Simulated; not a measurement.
# What r²SCAN and CCSD(T) cost for C7H8O

C7H8O (SMILES C#CC=C(C=C)OC) has 16 atoms, and is taken here as neutral and with spin multiplicity 1. A run at the CCSD(T)/def2-SVP level (152 basis functions) needed 72 s, on 2 threads of an Arm Neoverse V2.

Neighbour distances: C–O 1.36 to 1.41 Å, C–C 1.23 to 1.46 Å, C–H 1.08 to 1.11 Å. Single points, computed with an electronic-structure code. Hardware for each run: 2 threads of an Arm Neoverse V2.

| Method | Basis | Energy (hartree) | Correlation energy (hartree) | Wall time | Notes |
| --- | --- | --- | --- | --- | --- |
| MP2 | def2-TZVPP (360 functions) | −345.95645 | −1.35077 | 19 s | 8 frozen orbitals |
| CCSD(T) | def2-SVP (152 functions) | −345.42943 | −1.21104 | 72 s | 8 frozen orbitals |

No ratio is drawn from the two times, since the runs differ in settings.

Another geometry was used too. Neighbour distances: C–O 1.36 to 1.41 Å, C–C 1.20 to 1.46 Å, C–H 1.05 to 1.09 Å. Single point, run with an electronic-structure code. Settings: def2-SVP (152 functions); no search from other starts. r²SCAN-D4 took 3.3 s on 2 threads of an Arm Neoverse V2. Result: energy −346.20026 hartree, HOMO–LUMO gap 3.41 eV.

The CCSD(T)/def2-SVP run was launched with `dft run input.yaml --threads 2 --pin off --max-ram 5220MiB --events-out events.jsonl --progress --plain --runs-dir runs`.

Each time is the wall time of a single run on a shared host, where other jobs can slow it. The program was a development build of December 2026, and later builds may differ in speed. Unless noted, its times include a search for a lower state from other starts. The results hold for the settings shown, and need not be converged.
